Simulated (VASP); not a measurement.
# The cost of calculations on Rb

The system is a crystal of composition Rb. A relaxation of cell and atoms at the r²SCAN level (1 atom, 5×5×5 k mesh) took 86 s in VASP, with 1 MPI rank on an AMD EPYC 9R45 (Zen 5).

Starting cell: 1 atom, space group Pm-3m, edges of 4.590 Å, angles of 90°, 96.70 Å³ per atom. Relaxations of cell and atoms, computed with VASP 6.6.1. Settings: no spin polarisation.
- PBE (plane waves to 600 eV with PAW (Rb_sv); 5×5×5 mesh): 69 s with 1 MPI rank on an Intel Xeon Platinum 8259CL (Cascade Lake); relaxed volume 99.40 Å³/atom, no gap
- PBEsol (plane waves to 500 eV with PAW (Rb_sv); 10×10×10 mesh): 64 s with 1 MPI rank on an AMD EPYC (Zen 5); relaxed volume 94.28 Å³/atom, no gap
- r²SCAN (plane waves to 600 eV with PAW (Rb_sv); 5×5×5 mesh): 86 s with 1 MPI rank on an AMD EPYC 9R45 (Zen 5); relaxed volume 98.34 Å³/atom, no gap

No ratio to PBE is drawn for r²SCAN, since the runs differ in hardware and settings. The cell relaxes to 98.34 Å³ per atom with r²SCAN, against 99.40 with PBE. The time of r²SCAN includes a first step with PBE, which took 4.5 s.

Each step of the r²SCAN run was launched with `mpirun -np 1 vasp_std > vasp.out`.

Each time is the wall time of a single run on a shared host, where other jobs can slow it. The results hold for the settings shown, and need not be converged.
